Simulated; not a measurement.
# The cost of calculations on C3NiO3

C3NiO3 has 7 atoms, and is taken here as neutral and with spin multiplicity 3, which need not be its ground state. A run at the CCSD(T)/def2-TZVPP level (250 basis functions) finished in 3.1 min, on one NVIDIA H100 GPU and 1 thread of an AMD EPYC 7R13 (Zen 3).

Neighbour distances: Ni–C 1.83 Å, C–O 1.14 Å. Single points, computed with an electronic-structure code. Settings: unrestricted. Each run used one NVIDIA H100 GPU and 1 thread of an AMD EPYC 7R13 (Zen 3).

| Method | Basis | Energy (hartree) | Correlation energy (hartree) | Wall time | Notes |
| --- | --- | --- | --- | --- | --- |
| PBE | def2-TZVP (231 functions) | −1847.90124 | – | 10 s |  |
| r²SCAN | def2-TZVP (231 functions) | −1848.30746 | – | 12 s |  |
| B3LYP | def2-TZVP (231 functions) | −1848.51320 | – | 10 s |  |
| PBE0 | def2-TZVP (231 functions) | −1847.84531 | – | 12 s |  |
| ωB97M-V | def2-TZVP (231 functions) | −1848.29357 | – | 21 s |  |
| B2PLYP | def2-TZVP (231 functions) | −1847.95357 | – | 18 s | 15 frozen orbitals |
| MP2 | def2-QZVPP (442 functions) | −1846.88157 | −1.72235 | 31 s | 15 frozen orbitals |
| CCSD(T) | def2-TZVPP (250 functions) | −1846.73741 | −1.62654 | 3.1 min | 15 frozen orbitals |

No ratio to PBE/def2-TZVP is drawn for the higher levels, because of different settings or searches for a lower state.

The CCSD(T)/def2-TZVPP run was launched with `dft run in.yaml --threads 1 --pin off --events-out ev --progress --plain --max-ram 15360MiB --backend cuda --devices 0, --max-vram 18GiB`.

Times are wall-clock times, each measured once on a shared host, where other jobs can slow it. Other jobs may have used the GPU too. The times of the program are those of a development build of December 2026. Unless noted, its times include a search for a lower state from other starts. The results hold for the settings shown, and need not be converged.
